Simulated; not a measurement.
C2H5AlClF at 2 levels of theory: results, times and hardware

C2H5AlClF has 10 atoms, and is taken here with a charge of +1 and with spin multiplicity 2. A run at the PBE0/def2-TZVPD level (248 basis functions) needed 46 s, on 1 thread of an Arm Neoverse V1.

Neighbour distances include: Al–Cl 2.09 Å, Al–F 1.65 Å, Al–C 1.94 Å, C–C 1.53 Å. Single point, computed with an electronic-structure code. Settings: aug-cc-pVTZ (353 functions); restricted open-shell. LC-ωPBE took 6.5 s on 4 threads of an AMD EPYC 9R45 (Zen 5). Result: energy −881.24130 hartree.

Another geometry was used too. Neighbour distances include: Al–Cl 2.11 Å, Al–F 1.66 Å, Al–C 1.96 Å, C–C 1.54 Å. Single point, run with an electronic-structure code. Settings: def2-TZVPD (248 functions); unrestricted. PBE0 took 46 s on 1 thread of an Arm Neoverse V1. Result: energy −881.10276 hartree.

The PBE0/def2-TZVPD run was launched with:
    dft run input.yaml --threads 1 --pin off --max-ram 2610MiB --events-out events.jsonl --progress --plain --runs-dir runs

Times are wall-clock times, each measured once on a host shared with other jobs, which makes it rough. The program was a development build of December 2026, and later builds may differ in speed. Unless noted, its times include a search for a lower state from other starts. The results hold for the settings shown, and need not be converged.
